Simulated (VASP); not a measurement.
Timings for NdPd3: PBE and HSE06

The system is a crystal of composition NdPd3. A run at the HSE06 level (4 atoms, 3×3×3 k mesh) finished in 23 min in VASP, with 1 MPI rank on an AMD EPYC (Zen 5).

Cell: 4 atoms, space group Pm-3m, edges of 4.130 Å, angles of 90°, 17.61 Å³ per atom. Single points with populations, run with VASP 6.6.1. Settings: spin-polarised.

Method  Basis                 k mesh  Gap (eV)  Pressure (GPa)  Net moment (μB)  Wall time  Hardware                                         Notes
PBE+U   PAW (Nd, Pd), 600 eV  8×8×8   none      3.0             0.21             9.4 min    1 MPI rank, Intel Xeon 6975P-C (Granite Rapids)  U = 6 eV on Nd
HSE06   PAW (Nd, Pd), 520 eV  3×3×3   none      2.7             3.24             23 min     1 MPI rank, AMD EPYC (Zen 5)

No cost ratio is given, since the runs differ in hardware and settings. The time of HSE06 includes a first step with PBE, which took 30 s.

Each step of the HSE06 run was launched with:
    mpirun -np 1 vasp_std > vasp.out

Each time is the wall time of a single run on a host shared with other jobs, which makes it rough. The 3×3×3 mesh is coarse, and a denser one would cost more. Some runs may not have reached the lowest state. The results hold for the settings shown, and need not be converged.
